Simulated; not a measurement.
# Timings for Si3H8O10: PBE, RPA@PBE and more

Si3H8O10 has 21 atoms, and is taken here as neutral and with spin multiplicity 1. A run at the RPA@PBE/def2-SVP level (234 basis functions) finished in 38 s, on 4 threads of an Arm Neoverse V1, building on an earlier run.

Neighbour distances: Si–O 1.66 to 1.70 Å, O–O 1.21 Å, Si–H 1.49 to 1.51 Å, O–H 0.97 to 1.00 Å. No bond of normal length joins Si2H4O4, SiH4O2, O2 and O2, which come within 1.69 Å. Single points, computed with an electronic-structure code. Settings: no search from other starts. Hardware for each run: 4 threads of an Arm Neoverse V1.

| Method | Basis | Energy (hartree) | Correlation energy (hartree) | HOMO–LUMO gap (eV) | Wall time | Notes |
| --- | --- | --- | --- | --- | --- | --- |
| PBE-D4 | def2-SVP (234 functions) | −1623.37522 | – | 0.11 | 6.0 s | started from an earlier run |
| r²SCAN-D4 | def2-TZVP (469 functions) | −1625.36345 | – | 0.12 | 25 s | started from an earlier run |
| HF | 6-31G (145 functions) | −1619.10543 | – | 6.61 | 3.5 s |  |
| B3LYP-D4 | 6-31G (145 functions) | −1624.94682 | – | 0.83 | 7.5 s |  |
| PBE0-D4 | def2-SVP (234 functions) | −1623.31538 | – | 0.99 | 9.5 s | started from an earlier run |
| MP2 | def2-SVP (234 functions) | −1621.00573 | −2.23368 | – | 41 s | 25 frozen orbitals; started from an earlier run |
| RPA@PBE | def2-SVP (234 functions) | −1622.14780 | −3.63459 | – | 38 s | 25 frozen orbitals; started from an earlier run |

On like hardware and at like settings, B3LYP-D4/6-31G took about 2.2 times as long as HF/6-31G. No ratio to HF/6-31G is drawn for PBE0-D4/def2-SVP, MP2/def2-SVP or RPA@PBE/def2-SVP, since the runs differ in settings.

The RPA@PBE/def2-SVP run was launched with `dft run in.yaml --threads 4 --pin off --events-out ev --progress --plain --max-ram 6963MiB`.

Times are wall-clock times, each measured once on a host shared with other jobs, which makes it rough. The times of the program are those of a development build of December 2026. The results hold for the settings shown, and need not be converged.
